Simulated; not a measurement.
How long does r²SCAN take for GeSiHSF?

GeSiHSF (SMILES [F][Ge]1=[Si]=[SH]1) has 5 atoms, and is taken here as neutral and with spin multiplicity 3, which need not be its ground state. A run at the r²SCAN-D4/def2-SVP level (87 basis functions) finished in 2.8 s, on 2 threads of an Arm Neoverse V2. Every run below took under ten seconds.

Neighbour distances include: Ge–S 2.48 Å, Ge–Si 2.54 Å, Ge–F 1.87 Å, Si–S 2.53 Å. Single points, run with an electronic-structure code. Settings: unrestricted. Each run used 2 threads of an Arm Neoverse V2.

Method     Basis                    Energy (hartree)  Wall time  Notes
r²SCAN-D4  def2-SVP (87 functions)  −2864.46807       2.8 s      no search from other starts
HF         STO-3G (42 functions)    −2829.06045       0.36 s

No cost ratio is given, since the runs differ in settings.

The r²SCAN-D4/def2-SVP run was launched with:
    dft run input.yaml --threads 2 --pin off --max-ram 4350MiB --events-out events.jsonl --progress --plain --runs-dir runs

Each time is the wall time of a single run on a shared host, where other jobs can slow it. The times of the program are those of a development build of December 2026. Unless noted, its times include a search for a lower state from other starts. The results hold for the settings shown, and need not be converged.
